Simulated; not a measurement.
# Pt2H2: results and run times by method

Pt2H2 has 4 atoms, and is taken here as neutral and with spin multiplicity 5, which need not be its ground state. A run at the CCSD(T)/def2-TZVPP level (140 basis functions) needed 6.0 min, on 4 threads of an Arm Neoverse V2, building on an earlier run.

Neighbour distances: Pt–Pt 2.46 Å, Pt–H 1.58 to 1.88 Å. Single points, computed with an electronic-structure code. Settings: unrestricted; core potential; started from an earlier run. Each run used 4 threads of an Arm Neoverse V2.

| Method | Basis | Energy (hartree) | Correlation energy (hartree) | Wall time | Notes |
| --- | --- | --- | --- | --- | --- |
| BLYP-D4 | def2-TZVP (92 functions) | −239.76455 | – | 1.9 s | no search from other starts |
| PBE-D4 | def2-TZVP (92 functions) | −239.87624 | – | 1.8 s | no search from other starts |
| B97M-V | def2-TZVP (92 functions) | −239.73901 | – | 18 s | no search from other starts |
| r²SCAN-D4 | def2-TZVP (92 functions) | −239.89027 | – | 8.5 s | no search from other starts |
| BHLYP-D4 | def2-TZVP (92 functions) | −239.46863 | – | 3.9 s | no search from other starts |
| CAM-B3LYP-D4 | def2-TZVP (92 functions) | −239.65800 | – | 5.5 s | no search from other starts |
| PBE0-D4 | def2-TZVP (92 functions) | −239.75242 | – | 8.5 s |  |
| MP2 | def2-TZVP (92 functions) | −238.74651 | −0.83179 | 1.4 s | no frozen orbitals; no search from other starts |
| RPA@PBE | def2-TZVP (92 functions) | −239.01814 | −1.22333 | 2.5 s | no frozen orbitals; no search from other starts |
| CCSD(T) | def2-TZVPP (140 functions) | −239.08711 | −1.16453 | 6.0 min | no frozen orbitals; no search from other starts |

No ratio to PBE-D4/def2-TZVP is drawn for the higher levels, because of different settings or a start from an earlier run. The T1 diagnostic reaches 0.091, so coupled cluster is less dependable here than usual.

The CCSD(T)/def2-TZVPP run was launched with `dft run in.yaml --threads 4 --pin off --events-out ev --progress --plain --max-ram 3916MiB`.

Each time is the wall time of a single run on a host shared with other jobs, which makes it rough. The program was a development build of December 2026, and later builds may differ in speed. Unless noted, its times include a search for a lower state from other starts. Results belong to these settings; their convergence is not shown here.
